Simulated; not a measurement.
# The cost of calculations on GaNH2

GaNH2 has 4 atoms, and is taken here as neutral and with spin multiplicity 3, which need not be its ground state. A run at the CCSDTQ/cc-pVDZ level (51 basis functions) took 60 s, on one NVIDIA H100 GPU and 2 threads of an AMD EPYC 7R13 (Zen 3).

Neighbour distances: Ga–N 1.69 Å, Ga–H 1.53 Å, N–H 1.01 Å. Single points, run with an electronic-structure code.

| Method | Basis | Energy (hartree) | Correlation energy (hartree) | Wall time | Hardware | Notes |
| --- | --- | --- | --- | --- | --- | --- |
| PBE | cc-pVTZ (101 functions) | −1980.33287 | – | 4.1 s | 1 × NVIDIA H100 + 2 threads, AMD EPYC 7R13 (Zen 3) | unrestricted |
| r²SCAN | cc-pVTZ (101 functions) | −1980.65659 | – | 7.0 s | 1 × NVIDIA H100 + 2 threads, AMD EPYC 7R13 (Zen 3) | unrestricted |
| HF | cc-pVTZ (101 functions) | −1978.78803 | – | 8.5 s | 1 thread, AMD EPYC 7R13 (Zen 3) | unrestricted |
| B3LYP | cc-pVTZ (101 functions) | −1980.74849 | – | 2.8 s | 1 × NVIDIA H100 + 2 threads, AMD EPYC 7R13 (Zen 3) | unrestricted |
| PBE0 | cc-pVTZ (101 functions) | −1980.37825 | – | 2.2 s | 1 × NVIDIA H100 + 2 threads, AMD EPYC 7R13 (Zen 3) | unrestricted |
| ωB97M-V | cc-pVTZ (101 functions) | −1980.56586 | – | 3.8 s | 1 × NVIDIA H100 + 2 threads, AMD EPYC 7R13 (Zen 3) | unrestricted |
| B2PLYP | cc-pVTZ (101 functions) | −1980.23535 | – | 2.5 s | 1 × NVIDIA H100 + 2 threads, AMD EPYC 7R13 (Zen 3) | 15 frozen orbitals; unrestricted |
| RPA@PBE | cc-pVTZ (101 functions) | −1979.18167 | −0.42961 | 13 s | 1 × NVIDIA H100 + 2 threads, AMD EPYC 7R13 (Zen 3) | 15 frozen orbitals; unrestricted |
| CCSD(T) | cc-pVTZ (101 functions) | −1979.04996 | −0.26191 | 16 s | 1 × NVIDIA H100 + 2 threads, AMD EPYC 7R13 (Zen 3) | 15 frozen orbitals; unrestricted |
| CCSDT(Q) | cc-pVTZ (101 functions) | −1979.05131 | −0.26326 | 30 s | 1 × NVIDIA H100 + 2 threads, AMD EPYC 7R13 (Zen 3) | 15 frozen orbitals; unrestricted |
| CCSDTQ | cc-pVDZ (51 functions) | −1978.90728 | −0.21867 | 60 s | 1 × NVIDIA H100 + 2 threads, AMD EPYC 7R13 (Zen 3) | 15 frozen orbitals; restricted open-shell |

No ratio to PBE/cc-pVTZ is drawn for the higher levels, because of different settings or searches for a lower state. CCSDT(Q)/cc-pVTZ lies 1.35 millihartree below CCSD(T)/cc-pVTZ.

The CCSDTQ/cc-pVDZ run was launched with `dft run in.yaml --threads 2 --pin off --events-out ev --progress --plain --max-ram 24576MiB --backend cuda --devices 0, --max-vram 18GiB`.

Each time is the wall time of a single run on a shared host, where other jobs can slow it. Other jobs may have used the GPU too. The program was a development build of December 2026, and later builds may differ in speed. Unless noted, its times include a search for a lower state from other starts. Results belong to these settings; their convergence is not shown here.
